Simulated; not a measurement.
# Timings for Al32As32H: r²SCAN and HSE06

The system is a supercell of composition Al32As32H. A run at the HSE06 level (65 atoms, 1×1×1 shifted k mesh) needed 43 s, on one NVIDIA GB200 GPU and 8 threads of an Arm Neoverse V2.

Cell: 65 atoms, edges of 11.348 Å, angles of 90°, 22.48 Å³ per atom. Single points with forces, populations and analysis of states, computed with an electronic-structure code. Settings: a 1×1×1 shifted k mesh; spin-polarised; symmetry off. Each one ran with one NVIDIA GB200 GPU and 8 threads of an Arm Neoverse V2.

| Method | Basis | Gap (eV) | Largest force (eV/Å) | Net moment (μB) | Wall time |
| --- | --- | --- | --- | --- | --- |
| r²SCAN | PAW, 500 eV | 1.06 | 0.055 | 1.00 | 7.7 s |
| HSE06 | PAW, 420 eV | – | 0.067 | – | 43 s |

No cost ratio is given, since the runs differ in settings. At one k point in this cell, the results of HSE06 may be off.

The HSE06 run was launched with `dft run in.yaml --threads 8 --pin off --max-ram 118750MiB --runs-dir r --events-out ev --progress --plain --backend cuda --devices 0, --max-vram 170GiB`.

Each time is the wall time of a single run on a host shared with other jobs, which makes it rough. Other jobs may have used the GPU too. The program was a development build of December 2026, and later builds may differ in speed. With spin, its times can include a search for a lower state. Gaps lie between the cell's highest filled and lowest empty level on the k mesh. Results belong to these settings; their convergence is not shown here.
